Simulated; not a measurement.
# What PBE and PBE0 cost for C54H36

C54H36 has 90 atoms, and is taken here with a charge of −1 and with spin multiplicity 2. A run at the PBE0-D4/def2-SVP level (936 basis functions) needed 30 s, on one NVIDIA H100 GPU and 4 threads of an AMD EPYC 7R13 (Zen 3).

Neighbour distances: C–C 1.39 to 1.48 Å, C–H 1.10 Å. Single points, run with an electronic-structure code. Settings: def2-SVP (936 functions); unrestricted; no search from other starts; density fitting. Each one ran with one NVIDIA H100 GPU and 4 threads of an AMD EPYC 7R13 (Zen 3).

| Method | Energy (hartree) | Wall time | Notes |
| --- | --- | --- | --- |
| PBE-D4 | −2075.50818 | 15 s | started from an earlier run |
| BHLYP-D4 | −2076.81688 | 28 s | started from an earlier run |
| PBE0-D4 | −2075.66958 | 30 s |  |

No ratio to PBE-D4 is drawn for BHLYP-D4 or PBE0-D4, because of different settings or a start from an earlier run.

The PBE0-D4 run was launched with `dft run in.yaml --threads 4 --pin off --events-out ev --progress --plain --max-ram 46080MiB --backend cuda --devices 0, --max-vram 37GiB`.

Times are wall-clock times, each measured once on a host shared with other jobs, which makes it rough. Other jobs may have used the GPU too. The program was a development build of December 2026, and later builds may differ in speed. Results belong to these settings; their convergence is not shown here.
